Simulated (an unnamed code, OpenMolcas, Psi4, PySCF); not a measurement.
# Timings for CH2ClF: PBE, CCSD(T) and more

CH2ClF has 5 atoms, and is taken here with a charge of −1 and with spin multiplicity 2.

Neighbour distances: C–Cl 1.77 Å, C–F 1.35 Å, C–H 1.09 Å. Single points, run with the unnamed code. Settings: unrestricted.

| Method | Basis | Energy (hartree) | Correlation energy (hartree) | Wall time | Hardware | Notes |
| --- | --- | --- | --- | --- | --- | --- |
| BLYP | aug-cc-pVDZ (91 functions) | −599.31064 | – | 39 s | 1 thread, Arm Neoverse V2 |  |
| PBE | aug-cc-pVDZ (91 functions) | −599.01374 | – | 23 s | 1 thread, Arm Neoverse V2 |  |
| r²SCAN | aug-cc-pVDZ (91 functions) | −599.24704 | – | 50 s | 1 thread, Arm Neoverse V2 |  |
| HF | aug-cc-pVDZ (91 functions) | −597.95002 | – | 7.5 s | 1 thread, Arm Neoverse V2 |  |
| B3LYP | aug-cc-pVDZ (91 functions) | −599.36211 | – | 68 s | 1 thread, Arm Neoverse V2 |  |
| PBE0 | aug-cc-pVDZ (91 functions) | −599.05376 | – | 40 s | 1 thread, Arm Neoverse V2 |  |
| ωB97M-V | aug-cc-pVDZ (91 functions) | −599.26478 | – | 2.3 min | 1 thread, Arm Neoverse V2 |  |
| PBE-QIDH | aug-cc-pVDZ (91 functions) | −598.90812 | – | 20 s | 1 thread, Arm Neoverse V2 | 7 frozen orbitals |
| MP2 | aug-cc-pVDZ (91 functions) | −598.45264 | −0.50262 | 9.3 s | 1 thread, Arm Neoverse V2 | 7 frozen orbitals |
| RPA@PBE | aug-cc-pVDZ (91 functions) | −598.71410 | −0.79479 | 29 s | 1 thread, Arm Neoverse V2 | 7 frozen orbitals |
| CCSD(T) | STO-3G (21 functions) | −590.91634 | −0.07407 | 0.48 s | 1 thread, Arm Neoverse V1 | 7 frozen orbitals |
| CCSDT | STO-3G (21 functions) | −590.91661 | −0.07434 | 2.2 s | 1 thread, Arm Neoverse V1 | 7 frozen orbitals |
| CCSDT(Q) | STO-3G (21 functions) | −590.91661 | −0.07434 | 5.4 s | 1 thread, Arm Neoverse V1 | 7 frozen orbitals |
| full CI | STO-3G (21 functions) | −590.91660 | – | 1.2 s | 1 thread, Arm Neoverse V1 | 7 frozen orbitals |

No ratio to PBE/aug-cc-pVDZ is drawn for the higher levels, because of different hardware or settings or searches for a lower state. The highest filled level lies above zero in at least one run, where the extra charge is then held only by the finite basis. CCSDT(Q)/STO-3G lies 0.27 millihartree below CCSD(T)/STO-3G.

The geometry is the same as above. Single points, computed with Psi4 1.11. Settings: aug-cc-pVDZ (91 functions); unrestricted. Each run used 1 thread of an Intel Xeon 6975P-C (Granite Rapids).

| Method | Energy (hartree) | Correlation energy (hartree) | Notes |
| --- | --- | --- | --- |
| PBE | −599.01374 | – | also forces |
| r²SCAN | −599.24698 | – | also forces |
| HF | −597.95002 | – |  |
| PBE0 | −599.05376 | – | also forces |
| B2PLYP | −599.08756 | – | 7 frozen orbitals; density fitting for correlation |
| MP2 | −598.45264 | −0.50262 | 7 frozen orbitals |
| MP3 | −598.47359 | −0.52357 | 7 frozen orbitals |
| CCSD | −598.47897 | −0.52895 | 7 frozen orbitals |

The highest filled level lies above zero in at least one run, where the extra charge is then held only by the finite basis. MP2 gives 95 % of the correlation energy of CCSD.

The geometry is the same as above. Single points, run with PySCF 2.14.0. Settings: aug-cc-pVDZ (91 functions); unrestricted. Hardware for each run: 1 thread of an Arm Neoverse V1.

| Method | Energy (hartree) | Correlation energy (hartree) | Notes |
| --- | --- | --- | --- |
| PBE | −599.01374 | – |  |
| r²SCAN | −599.24704 | – |  |
| PBE0 | −599.05376 | – |  |
| B2PLYP | −599.08755 | – | 7 frozen orbitals |
| CCSD(T) | −598.49441 | −0.54439 | 7 frozen orbitals |

The highest filled level lies above zero in at least one run, where the extra charge is then held only by the finite basis.

The geometry is the same as above. Single points, computed with OpenMolcas 26.06. Settings: aug-cc-pVDZ (91 functions); unrestricted. Hardware for each run: 1 thread of an Arm Neoverse V2.

| Method | Energy (hartree) |
| --- | --- |
| PBE | −599.01374 |
| r²SCAN | −599.24702 |
| HF | −597.95002 |
| PBE0 | −599.05376 |

The highest filled level lies above zero in at least one run, where the extra charge is then held only by the finite basis.

The CCSD(T)/aug-cc-pVDZ run was launched with `OMP_NUM_THREADS=1 python input.py`.

Each time is the wall time of a single run on a host shared with other jobs, which makes it rough. The times of the unnamed code are those of a development build of December 2026. Unless noted, its times include a search for a lower state from other starts. Results belong to these settings; their convergence is not shown here.
